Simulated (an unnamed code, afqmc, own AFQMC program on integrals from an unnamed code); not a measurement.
How long does CCSDT(Q) take for AlSiH?

AlSiH has 3 atoms, and is taken here with a charge of +1 and with spin multiplicity 2. A run at the CCSDT(Q)/cc-pVTZ level (82 basis functions) took 2.8 min in the unnamed code, on 1 thread of an Arm Neoverse N1.

Neighbour distances: Al–Si 2.35 Å, Al–H 1.59 Å. Single points, computed with the unnamed code.

Method               Basis                     Energy (hartree)  Correlation energy (hartree)  Wall time  Hardware                                              Notes
PBE                  cc-pVTZ (82 functions)    −531.86793        –                             26 s       1 thread, Arm Neoverse N1                             unrestricted
r²SCAN               cc-pVTZ (82 functions)    −532.09334        –                             38 s       1 thread, Arm Neoverse N1                             unrestricted; also forces
HF                   cc-pVTZ (82 functions)    −531.11638        –                             6.0 s      1 thread, Arm Neoverse N1                             unrestricted
B3LYP                cc-pVTZ (82 functions)    −532.19738        –                             9.5 s      1 thread, Arm Neoverse N1                             unrestricted
CAM-B3LYP            cc-pVTZ (82 functions)    −532.15836        –                             8.5 s      1 thread, Arm Neoverse N1                             unrestricted
r²SCANh              cc-pVTZ (82 functions)    −532.09032        –                             24 s       1 thread, Arm Neoverse N1                             unrestricted
B2PLYP               cc-pVTZ (82 functions)    −531.91914        –                             18 s       1 thread, Arm Neoverse N1                             10 frozen orbitals; unrestricted
MP2                  def2-SVPD (56 functions)  −531.02421        −0.10440                      4.6 s      1 thread, Arm Neoverse N1                             10 frozen orbitals; restricted open-shell; also forces
RPA@PBE              cc-pVTZ (82 functions)    −531.37424        −0.28165                      38 s       1 thread, Arm Neoverse N1                             10 frozen orbitals; unrestricted
FIC-NEVPT4(SD)(3,5)  6-31G (28 functions)      −532.04608        –                             1.1 s      1 thread, Intel Xeon Platinum 8581C (Emerald Rapids)  frozen core; restricted open-shell; scalar-relativistic
CCSD(T)              cc-pVTZ (82 functions)    −531.27065        −0.16185                      22 s       1 thread, Arm Neoverse N1                             10 frozen orbitals; restricted open-shell; also forces
CCSDT                STO-3G (19 functions)     −525.02460        −0.06936                      1.2 s      1 thread, Arm Neoverse N1                             10 frozen orbitals; restricted open-shell; also forces
CCSDT(Q)             cc-pVTZ (82 functions)    −531.27232        −0.16352                      2.8 min    1 thread, Arm Neoverse N1                             10 frozen orbitals; restricted open-shell
CCSDTQ               6-31G (28 functions)      −531.10914        −0.07895                      14 s       1 thread, Intel Xeon Platinum 8581C (Emerald Rapids)  10 frozen orbitals; restricted open-shell
full CI              6-31G (28 functions)      −531.10915        –                             7.5 s      1 thread, Intel Xeon Platinum 8581C (Emerald Rapids)  10 frozen orbitals; restricted open-shell
full CI              6-31G (28 functions)      −531.10915        –                             5.5 s      1 × NVIDIA H100 + 1 thread, AMD EPYC 7R13 (Zen 3)     10 frozen orbitals; restricted open-shell

No ratio to PBE/cc-pVTZ is drawn for the higher levels, because of different hardware or settings or searches for a lower state. ⟨S²⟩ of the unrestricted determinant reaches 1.24, against 0.75 for a pure spin state. CCSDT(Q)/cc-pVTZ lies 1.67 millihartree below CCSD(T)/cc-pVTZ.

The geometry is the same as above. Single point, computed with afqmc (an in-house AFQMC program). Settings: 6-31G (28 functions); unrestricted; 7 correlated electrons; integrals made beforehand. AFQMC/CISD (phaseless, with the CISD trial state; statistical error 0.07 millihartree) result: energy −531.10880 hartree.

The CCSDT(Q)/cc-pVTZ run was launched with:
    dft run in.yaml --threads 1 --pin off --events-out ev --progress --plain --max-ram 2393MiB

Each time is the wall time of a single run on a shared host, where other jobs can slow it. Other jobs may have used the GPU too. The times of the unnamed code are those of a development build of December 2026. Unless noted, its times include a search for a lower state from other starts. The results hold for the settings shown, and need not be converged.
